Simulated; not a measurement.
How long does CCSD(T) take for C9H16?

C9H16 (SMILES C#CCCCCCCC) has 25 atoms, and is taken here as neutral and with spin multiplicity 1. A run at the CCSD(T)/def2-TZVPP level (503 basis functions) needed 89 s, on one NVIDIA H100 GPU and 4 threads of an AMD EPYC 7R13 (Zen 3).

Neighbour distances: C–C 1.20 to 1.53 Å, C–H 1.06 to 1.10 Å. Single points, run with an electronic-structure code. Each run used one NVIDIA H100 GPU and 4 threads of an AMD EPYC 7R13 (Zen 3).

Method     Basis                       Energy (hartree)  Correlation energy (hartree)  HOMO–LUMO gap (eV)  Dipole (D)  Wall time  Notes
LDA        def2-TZVPP (503 functions)  −349.31458        –                             6.38                –           6.0 s
revPBE-D4  def2-TZVPP (503 functions)  −352.60971        –                             6.50                –           9.0 s
B97M-V     def2-TZVPP (503 functions)  −352.67491        –                             6.85                –           12 s
r²SCAN-D4  def2-TZVPP (503 functions)  −352.43930        –                             7.12                1.11        9.5 s      also forces
HSE06-D4   def2-TZVPP (503 functions)  −352.21198        –                             7.74                –           7.0 s
LC-ωPBE    def2-TZVPP (503 functions)  −352.43174        –                             13.42               –           4.7 s
PBE0-D4    def2-TZVPP (503 functions)  −352.23565        –                             8.52                –           7.5 s
B2PLYP     def2-TZVPP (503 functions)  −352.32290        –                             –                   –           5.5 s      9 frozen orbitals
MP2        def2-QZVPP (993 functions)  −351.83739        −1.62088                      –                   –           14 s       9 frozen orbitals
RPA@PBE    def2-TZVPP (503 functions)  −352.65881        −2.53907                      –                   –           20 s       9 frozen orbitals
CCSD(T)    def2-TZVPP (503 functions)  −351.87774        −1.67715                      –                   –           89 s       9 frozen orbitals

No ratio to LDA/def2-TZVPP is drawn for the higher levels, because of different settings or a GPU on a shared host. A busy host probably lengthened the run of RPA@PBE/def2-TZVPP.

The CCSD(T)/def2-TZVPP run was launched with:
    dft run in.yaml --threads 4 --pin off --events-out ev --progress --plain --max-ram 66560MiB --backend cuda --devices 0, --max-vram 37GiB

Times are wall-clock times, each measured once on a host shared with other jobs, which makes it rough. Other jobs may have used the GPU too. The times of the program are those of a development build of December 2026. Unless noted, its times include a search for a lower state from other starts. Results belong to these settings; their convergence is not shown here.
